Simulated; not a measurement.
# What HF and r²SCAN cost for CHKOS

CHKOS (SMILES S=C=[O+][KH-]) has 5 atoms, and is taken here as neutral and with spin multiplicity 1. A run at the r²SCAN-D4/def2-SVP level (75 basis functions) needed 2.6 s, on 1 thread of an Arm Neoverse V2. Every run below took under ten seconds.

Neighbour distances: K–O 2.43 Å, C–S 1.53 Å, C–O 1.16 Å, K–H 1.81 Å. Single points, computed with an electronic-structure code. Each run used 1 thread of an Arm Neoverse V2.
- r²SCAN-D4 (def2-SVP, 75 functions; no search from other starts): 2.6 s; energy −1111.58015 hartree
- HF (STO-3G, 33 functions): 0.16 s; energy −1097.97284 hartree

No ratio is drawn from the two times, since the runs differ in settings.

The r²SCAN-D4/def2-SVP run was launched with `dft run input.yaml --threads 1 --pin off --max-ram 2610MiB --events-out events.jsonl --progress --plain --runs-dir runs`.

Times are wall-clock times, each measured once on a host shared with other jobs, which makes it rough. The program was a development build of December 2026, and later builds may differ in speed. Unless noted, its times include a search for a lower state from other starts. The results hold for the settings shown, and need not be converged.
